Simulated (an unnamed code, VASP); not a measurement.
# MoAlAs3: PBEsol and r²SCAN

The system is a crystal of composition MoAlAs3. A relaxation of cell and atoms at the r²SCAN+rVV10 level (10 atoms, 6×6×6 k mesh) finished in 1.8 min in the unnamed code, on 4 threads of an Arm Neoverse V1.

Starting cell: 10 atoms, space group I4/mcm, edges of 6.665 Å, angles of 121.9°, 121.9° and 86.7°, 20.29 Å³ per atom. Relaxation of cell and atoms, computed with the unnamed code. Further output: fields on a grid. Settings: plane waves to 500 eV with PAW; a 6×6×6 k mesh; no spin polarisation. r²SCAN+rVV10 took 1.8 min on 4 threads of an Arm Neoverse V1. Result: relaxed volume 20.59 Å³/atom, no gap.

The cell is the same as at the start above. Single point with forces and stress, run with VASP 6.6.1. Settings: plane waves to 520 eV with PAW (Al, As, Mo_sv); a 4×4×4 k mesh; no spin polarisation; PBEsol. Result: no gap, pressure 0.3 GPa, largest force 0.013 eV/Å.

A busy host probably lengthened the run of PBEsol.

The r²SCAN+rVV10 run was launched with `dft run input.yaml --threads 4 --pin off --max-ram 4608MiB --backend cpu --events-out ev --progress --plain --runs-dir out`.

Each time is the wall time of a single run on a shared host, where other jobs can slow it. The times of the unnamed code are those of a development build of December 2026. Results belong to these settings; their convergence is not shown here.
